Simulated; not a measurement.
# The cost of calculations on BSbH3Cl

BSbH3Cl (SMILES Cl[BH][SbH2]) has 6 atoms, and is taken here as neutral and with spin multiplicity 1. A run at the CCSD(T)/def2-TZVPP level (165 basis functions) needed 35 s, on 2 threads of an Arm Neoverse V2. Every run below took under a minute.

Neighbour distances: B–Sb 2.23 Å, B–Cl 1.74 Å, Sb–H 1.70 Å, B–H 1.19 Å. Single points, computed with an electronic-structure code. Settings: core potential. Each run used 2 threads of an Arm Neoverse V2.

| Method | Basis | Energy (hartree) | Correlation energy (hartree) | HOMO–LUMO gap (eV) | Dipole (D) | Wall time | Notes |
| --- | --- | --- | --- | --- | --- | --- | --- |
| LDA | def2-TZVPP (165 functions) | −724.97126 | – | 3.06 | – | 0.85 s |  |
| BLYP-D4 | def2-TZVPP (165 functions) | −727.07422 | – | 3.20 | – | 1.4 s |  |
| B97M-V | def2-TZVPP (165 functions) | −727.02692 | – | 3.63 | – | 7.0 s |  |
| r²SCAN-D4 | def2-TZVPP (165 functions) | −727.18087 | – | 3.66 | 0.42 | 3.8 s | also forces |
| HSE06-D4 | def2-TZVPP (165 functions) | −726.94372 | – | 4.32 | – | 2.2 s |  |
| PBE0-D4 | def2-TZVPP (165 functions) | −726.95566 | – | 5.09 | – | 1.8 s |  |
| r²SCAN0-D4 | def2-TZVPP (165 functions) | −727.14595 | – | 5.40 | – | 3.6 s |  |
| B2PLYP | def2-TZVPP (165 functions) | −726.76613 | – | – | – | 3.5 s | 10 frozen orbitals |
| MP2 | def2-QZVPP (299 functions) | −726.14714 | −0.91083 | – | – | 8.0 s | 10 frozen orbitals |
| RPA@PBE | def2-TZVPP (165 functions) | −726.19339 | −1.01432 | – | – | 3.3 s | 10 frozen orbitals |
| CCSD(T) | def2-TZVPP (165 functions) | −725.91867 | −0.69786 | – | – | 35 s | 10 frozen orbitals |

With matching settings and hardware, B2PLYP/def2-TZVPP took about 2.6 times as long as BLYP-D4/def2-TZVPP, RPA@PBE/def2-TZVPP about 2.4 times and CCSD(T)/def2-TZVPP about 26 times. No ratio to BLYP-D4/def2-TZVPP is drawn for r²SCAN-D4/def2-TZVPP or MP2/def2-QZVPP, since the runs differ in settings.

The CCSD(T)/def2-TZVPP run was launched with `dft run in.yaml --threads 2 --pin off --events-out ev --progress --plain --max-ram 4352MiB`.

Times are wall-clock times, each measured once on a host shared with other jobs, which makes it rough. The program was a development build of December 2026, and later builds may differ in speed. Unless noted, its times include a search for a lower state from other starts. The results hold for the settings shown, and need not be converged.
